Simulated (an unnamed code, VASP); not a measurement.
# Timings for Tl3Al: r²SCAN

The system is a crystal of composition Tl3Al. A relaxation of cell and atoms at the r²SCAN level (4 atoms, 6×6×6 k mesh) finished in 1.8 min in the unnamed code, on 1 thread of an Intel Xeon at 2.5 GHz (Skylake/Cascade Lake).

Starting cell: 4 atoms, space group Pm-3m, edges of 3.825 Å, angles of 90°, 13.99 Å³ per atom. Relaxation of cell and atoms, run with the unnamed code. Settings: plane waves to 500 eV with PAW; a 6×6×6 k mesh; no spin polarisation. r²SCAN took 1.8 min on 1 thread of an Intel Xeon at 2.5 GHz (Skylake/Cascade Lake). Result: relaxed volume 27.18 Å³/atom, no gap.

Another cell: 4 atoms, space group Pm-3m, edges of 4.705 Å, angles of 90°, 26.03 Å³ per atom. Single point with fields on a grid, run with VASP 6.6.1. Settings: plane waves to 500 eV with PAW (Al, Tl_d); a 7×7×7 k mesh; no spin polarisation; PBEsol. Result: no gap, pressure 0.0 GPa.

The r²SCAN run was launched with `dft run input.yaml --threads 1 --pin off --max-ram 2560MiB --backend cpu --events-out ev --progress --plain --runs-dir out`.

Each time is the wall time of a single run on a host shared with other jobs, which makes it rough. The unnamed code was a development build of December 2026, and later builds may differ in speed. The results hold for the settings shown, and need not be converged.
